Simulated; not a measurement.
# What HF and r²SCAN cost for C3H8AlIn

C3H8AlIn has 13 atoms, and is taken here as neutral and with spin multiplicity 1. A run at the r²SCAN-D4/def2-SVP level (126 basis functions) needed 3.9 s, on 2 threads of an Arm Neoverse V1. Every run below took under ten seconds.

Neighbour distances include: In–Al 2.88 Å, In–C 2.55 Å, Al–C 1.95 to 2.13 Å, C–C 1.54 to 1.59 Å. Single points, run with an electronic-structure code. Each run used 2 threads of an Arm Neoverse V1.

| Method | Basis | Energy (hartree) | Wall time | Notes |
| --- | --- | --- | --- | --- |
| r²SCAN-D4 | def2-SVP (126 functions) | −551.46496 | 3.9 s | no search from other starts; core potential |
| HF | STO-3G (59 functions) | −6038.66793 | 0.66 s |  |

No cost ratio is given, since the runs differ in settings.

The r²SCAN-D4/def2-SVP run was launched with `dft run input.yaml --threads 2 --pin off --max-ram 4350MiB --events-out events.jsonl --progress --plain --runs-dir runs`.

Each time is the wall time of a single run on a host shared with other jobs, which makes it rough. The times of the program are those of a development build of December 2026. Unless noted, its times include a search for a lower state from other starts. The results hold for the settings shown, and need not be converged.
